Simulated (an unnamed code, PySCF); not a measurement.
# C2H12Si4: results and run times by method

C2H12Si4 (SMILES C[SiH]1[SiH2]C[SiH]1[SiH3]) has 18 atoms, and is taken here as neutral and with spin multiplicity 1. A run at the CCSD(T)/def2-SVP level (160 basis functions) needed 25 s in the unnamed code, on 4 threads of an Arm Neoverse V1.

Neighbour distances: Si–Si 2.36 to 2.38 Å, Si–C 1.89 to 1.93 Å, Si–H 1.49 to 1.50 Å, C–H 1.10 Å. Single points, run with the unnamed code. Each one ran with 4 threads of an Arm Neoverse V1.
- MP2 (def2-TZVPP, 398 functions; 22 frozen orbitals): 13 s; energy −1239.36952 hartree, correlation energy −0.84699 hartree
- CCSD(T) (def2-SVP, 160 functions; 22 frozen orbitals): 25 s; energy −1238.83377 hartree, correlation energy −0.80690 hartree

No ratio is drawn from the two times, since the runs differ in settings.

Another geometry was used too. Neighbour distances: Si–Si 2.31 to 2.37 Å, Si–C 1.91 to 1.94 Å, Si–H 1.47 to 1.48 Å, C–H 1.09 Å. NMR calculation with field gradients, computed with PySCF 2.14.0 (with in-house routines). Settings: pcSseg-1 (190 functions); density fitting; PBE0. Result: mean C shielding 194.2 ppm, mean H shielding 29.01 ppm, HOMO–LUMO gap 6.55 eV.

Another geometry was used too. Neighbour distances: Si–Si 2.31 to 2.37 Å, Si–C 1.91 to 1.95 Å, Si–H 1.47 to 1.48 Å, C–H 1.09 Å. Single point, run with the unnamed code. Settings: def2-SVP (160 functions); no search from other starts. r²SCAN-D4 took 2.9 s on 4 threads of an Arm Neoverse V1. Result: energy −1240.82006 hartree.

The CCSD(T)/def2-SVP run was launched with `dft run input.yaml --threads 4 --pin off --max-ram 7830MiB --events-out events.jsonl --progress --plain --runs-dir runs`.

Times are wall-clock times, each measured once on a host shared with other jobs, which makes it rough. The times of the unnamed code are those of a development build of December 2026. Unless noted, its times include a search for a lower state from other starts. Results belong to these settings; their convergence is not shown here.
